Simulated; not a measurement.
# Sn4H7: results and run times by method

Sn4H7 has 11 atoms, and is taken here with a charge of −1 and with spin multiplicity 1. A run at the CCSD(T)/def2-SVPD level (184 basis functions) took 3.7 min, on 4 threads of an Arm Neoverse V1, building on an earlier run. Every run below took under five minutes.

Neighbour distances: Sn–Sn 2.88 to 3.17 Å, Sn–H 1.76 to 2.07 Å. Single points, run with an electronic-structure code. Settings: no search from other starts; core potential; started from an earlier run. Each one ran with 4 threads of an Arm Neoverse V1.

| Method | Basis | Energy (hartree) | Correlation energy (hartree) | HOMO–LUMO gap (eV) | Wall time | Notes |
| --- | --- | --- | --- | --- | --- | --- |
| PBE-D4 | def2-TZVPD (287 functions) | −861.47783 | – | 2.32 | 6.5 s | also forces |
| B97M-V | def2-TZVPD (287 functions) | −861.48897 | – | 2.51 | 23 s |  |
| r²SCAN-D4 | def2-TZVPD (287 functions) | −861.80681 | – | 2.67 | 11 s |  |
| HF | def2-TZVPD (287 functions) | −857.50083 | – | 6.97 | 7.0 s |  |
| PBE0-D4 | def2-TZVPD (287 functions) | −861.51177 | – | 3.67 | 10 s |  |
| CCSD(T) | def2-SVPD (184 functions) | −858.06194 | −0.59081 | – | 3.7 min | 16 frozen orbitals |

No ratio to PBE-D4/def2-TZVPD is drawn for the higher levels, since the runs differ in settings.

The CCSD(T)/def2-SVPD run was launched with `dft run in.yaml --threads 4 --pin off --events-out ev --progress --plain --max-ram 4787MiB`.

Times are wall-clock times, each measured once on a host shared with other jobs, which makes it rough. The program was a development build of December 2026, and later builds may differ in speed. Results belong to these settings; their convergence is not shown here.
